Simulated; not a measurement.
The cost of calculations on CH4BInSi

CH4BInSi has 8 atoms, and is taken here as neutral and with spin multiplicity 1. A run at the r²SCAN-D4/def2-SVP level (92 basis functions) took 6.6 s, on 1 thread of an AMD EPYC (Zen 3).

Neighbour distances include: Si–C 1.70 Å, B–C 1.49 Å, In–H 2.12 Å, Si–H 1.45 Å. No bond of normal length joins CH3BSi and InH, which come within 2.99 Å. Single points, computed with an electronic-structure code. Each run used 1 thread of an AMD EPYC (Zen 3).

Method     Basis                    Energy (hartree)  Wall time  Notes
r²SCAN-D4  def2-SVP (92 functions)  −544.65038        6.6 s      no search from other starts; core potential
HF         STO-3G (50 functions)    −6032.22823       2.5 s

No cost ratio is given, since the runs differ in settings.

The r²SCAN-D4/def2-SVP run was launched with:
    dft run input.yaml --threads 1 --pin off --max-ram 2610MiB --events-out events.jsonl --progress --plain --runs-dir runs

Each time is the wall time of a single run on a shared host, where other jobs can slow it. The program was a development build of December 2026, and later builds may differ in speed. Unless noted, its times include a search for a lower state from other starts. The results hold for the settings shown, and need not be converged.
